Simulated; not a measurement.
# Timings for C3H8OS: LDA, CCSD(T) and more

C3H8OS (SMILES CC(C)(O)S) has 13 atoms, and is taken here as neutral and with spin multiplicity 1. A run at the CCSD(T)/def2-TZVPP level (278 basis functions) finished in 2.1 min, on 4 threads of an Intel Xeon at 2.6 GHz. Every run below took under five minutes.

Neighbour distances include: C–S 1.82 Å, C–O 1.42 Å, C–C 1.52 Å, S–H 1.34 Å. Single points, computed with an electronic-structure code. Hardware for each run: 4 threads of an Intel Xeon at 2.6 GHz.

| Method | Basis | Energy (hartree) | Correlation energy (hartree) | HOMO–LUMO gap (eV) | Dipole (D) | Wall time | Notes |
| --- | --- | --- | --- | --- | --- | --- | --- |
| LDA | def2-TZVPP (278 functions) | −589.60514 | – | 5.08 | – | 1.4 s |  |
| BLYP-D4 | def2-TZVPP (278 functions) | −592.57174 | – | 5.11 | – | 2.1 s |  |
| B97M-V | def2-TZVPP (278 functions) | −592.51911 | – | 5.75 | – | 7.5 s |  |
| r²SCAN-D4 | def2-TZVPP (278 functions) | −592.50367 | – | 5.79 | 2.58 | 4.3 s | also forces |
| HSE06-D4 | def2-TZVPP (278 functions) | −592.26383 | – | 6.59 | – | 3.4 s |  |
| PBE0-D4 | def2-TZVPP (278 functions) | −592.28281 | – | 7.37 | – | 2.9 s |  |
| r²SCANh-D4 | def2-TZVPP (278 functions) | −592.49334 | – | 6.61 | – | 4.5 s |  |
| B2PLYP | def2-TZVPP (278 functions) | −592.34797 | – | – | – | 6.0 s | 9 frozen orbitals |
| MP2 | def2-QZVPP (538 functions) | −591.77913 | −1.01886 | – | – | 25 s | 9 frozen orbitals |
| RPA@PBE | def2-TZVPP (278 functions) | −592.24469 | −1.55944 | – | – | 5.5 s | 9 frozen orbitals |
| CCSD(T) | def2-TZVPP (278 functions) | −591.77981 | −1.04006 | – | – | 2.1 min | 9 frozen orbitals |

With matching settings and hardware, B2PLYP/def2-TZVPP took about 4.3 times as long as LDA/def2-TZVPP, RPA@PBE/def2-TZVPP about 3.9 times and CCSD(T)/def2-TZVPP about 90 times. No ratio to LDA/def2-TZVPP is drawn for r²SCAN-D4/def2-TZVPP or MP2/def2-QZVPP, since the runs differ in settings.

The CCSD(T)/def2-TZVPP run was launched with `dft run in.yaml --threads 4 --pin off --events-out ev --progress --plain --max-ram 10444MiB`.

Each time is the wall time of a single run on a host shared with other jobs, which makes it rough. The program was a development build of December 2026, and later builds may differ in speed. Unless noted, its times include a search for a lower state from other starts. Results belong to these settings; their convergence is not shown here.
